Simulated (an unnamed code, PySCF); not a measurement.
Timings for CH7FO3Si3: r²SCAN, CCSD(T) and more

CH7FO3Si3 (SMILES C[Si]1(F)O[SiH2]O[SiH2]O1) has 15 atoms, and is taken here as neutral and with spin multiplicity 1. A run at the CCSD(T)/def2-SVP level (159 basis functions) finished in 52 s in the unnamed code, on 4 threads of an Arm Neoverse V1.

Neighbour distances include: Si–F 1.62 Å, Si–O 1.66 to 1.67 Å, Si–C 1.85 Å, Si–H 1.48 Å. Single points, computed with the unnamed code. Each run used 4 threads of an Arm Neoverse V1.

Method   Basis                       Energy (hartree)  Correlation energy (hartree)  Wall time  Notes
MP2      def2-TZVPP (379 functions)  −1234.85567       −1.46560                      13 s       20 frozen orbitals
CCSD(T)  def2-SVP (159 functions)    −1233.81539       −1.22390                      52 s       20 frozen orbitals

No ratio is drawn from the two times, since the runs differ in settings.

Another geometry was used too. Neighbour distances include: Si–F 1.61 Å, Si–O 1.62 to 1.63 Å, Si–C 1.88 Å, Si–H 1.45 Å. NMR calculation with field gradients, computed with PySCF 2.14.0 (with in-house routines). Settings: pcSseg-1 (192 functions); density fitting; ωB97X. Result: mean C shielding 193.0 ppm, mean H shielding 28.84 ppm, HOMO–LUMO gap 13.84 eV.

Neighbour distances include: Si–F 1.61 Å, Si–O 1.62 to 1.63 Å, Si–C 1.88 Å, Si–H 1.45 Å. Single point, computed with the unnamed code. Settings: def2-SVP (159 functions); no search from other starts. r²SCAN-D4 took 2.7 s on 4 threads of an Arm Neoverse V1. Result: energy −1235.85025 hartree.

The CCSD(T)/def2-SVP run was launched with:
    dft run input.yaml --threads 4 --pin off --max-ram 7830MiB --events-out events.jsonl --progress --plain --runs-dir runs

Each time is the wall time of a single run on a host shared with other jobs, which makes it rough. The unnamed code was a development build of December 2026, and later builds may differ in speed. Unless noted, its times include a search for a lower state from other starts. The results hold for the settings shown, and need not be converged.
